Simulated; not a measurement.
# What HF and r²SCAN cost for KGeNO

KGeNO has 4 atoms, and is taken here as neutral and with spin multiplicity 3, which need not be its ground state. A run at the r²SCAN-D4/def2-SVP level (84 basis functions) finished in 7.5 s, on 1 thread of an Arm Neoverse V1. Every run below took under ten seconds.

Neighbour distances include: K–Ge 3.29 Å, Ge–N 1.72 Å, K–O 2.32 Å, K–N 2.96 Å. Single points, computed with an electronic-structure code. Settings: unrestricted. Each one ran with 1 thread of an Arm Neoverse V1.

| Method | Basis | Energy (hartree) | Wall time | Notes |
| --- | --- | --- | --- | --- |
| r²SCAN-D4 | def2-SVP (84 functions) | −2806.28774 | 7.5 s | no search from other starts |
| HF | STO-3G (41 functions) | −2772.35329 | 4.8 s |  |

No cost ratio is given, since the runs differ in settings. ⟨S²⟩ of the unrestricted determinant reaches 2.64, against 2.00 for a pure spin state.

The r²SCAN-D4/def2-SVP run was launched with `dft run input.yaml --threads 1 --pin off --max-ram 2610MiB --events-out events.jsonl --progress --plain --runs-dir runs`.

Each time is the wall time of a single run on a host shared with other jobs, which makes it rough. The times of the program are those of a development build of December 2026. Unless noted, its times include a search for a lower state from other starts. Results belong to these settings; their convergence is not shown here.
